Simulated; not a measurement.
# How long does MP2 take for CH10AlNSi?

CH10AlNSi (SMILES C[SiH2][NH2+][AlH3-]) has 14 atoms, and is taken here as neutral and with spin multiplicity 1. A run at the MP2/def2-TZVPP level (286 basis functions) took 6.0 s, on 2 threads of an Intel Xeon 6975P-C (Granite Rapids). Every run below took under ten seconds.

Neighbour distances include: Si–N 1.81 Å, Si–C 1.87 Å, Al–N 2.08 Å, Si–H 1.49 Å. Single points, run with an electronic-structure code. Each one ran with 2 threads of an Intel Xeon 6975P-C (Granite Rapids).

| Method | Basis | Energy (hartree) | Correlation energy (hartree) | HOMO–LUMO gap (eV) | Dipole (D) | Wall time | Notes |
| --- | --- | --- | --- | --- | --- | --- | --- |
| PBE0 | def2-TZVPD (250 functions) | −630.52440 | – | 6.69 | 5.93 | 7.2 s | also forces |
| MP2 | def2-TZVPP (286 functions) | −629.72104 | −0.63125 | – | – | 6.0 s | 12 frozen orbitals |
| CCSD(T) | def2-SVP (114 functions) | −629.37993 | −0.59024 | – | – | 5.7 s | 12 frozen orbitals |

No ratio to PBE0/def2-TZVPD is drawn for MP2/def2-TZVPP or CCSD(T)/def2-SVP, since the runs differ in settings.

Another geometry was used too. Neighbour distances include: Si–N 1.79 Å, Si–C 1.89 Å, Al–N 2.04 Å, Si–H 1.46 to 1.47 Å. Single point, computed with an electronic-structure code. Settings: def2-SVP (114 functions); no search from other starts. r²SCAN-D4 took 1.2 s on 2 threads of an Intel Xeon 6975P-C (Granite Rapids). Result: energy −630.47028 hartree, HOMO–LUMO gap 5.89 eV.

The MP2/def2-TZVPP run was launched with `dft run input.yaml --threads 2 --pin off --max-ram 4350MiB --events-out events.jsonl --progress --plain --runs-dir runs`.

Each time is the wall time of a single run on a host shared with other jobs, which makes it rough. The times of the program are those of a development build of December 2026. Unless noted, its times include a search for a lower state from other starts. The results hold for the settings shown, and need not be converged.
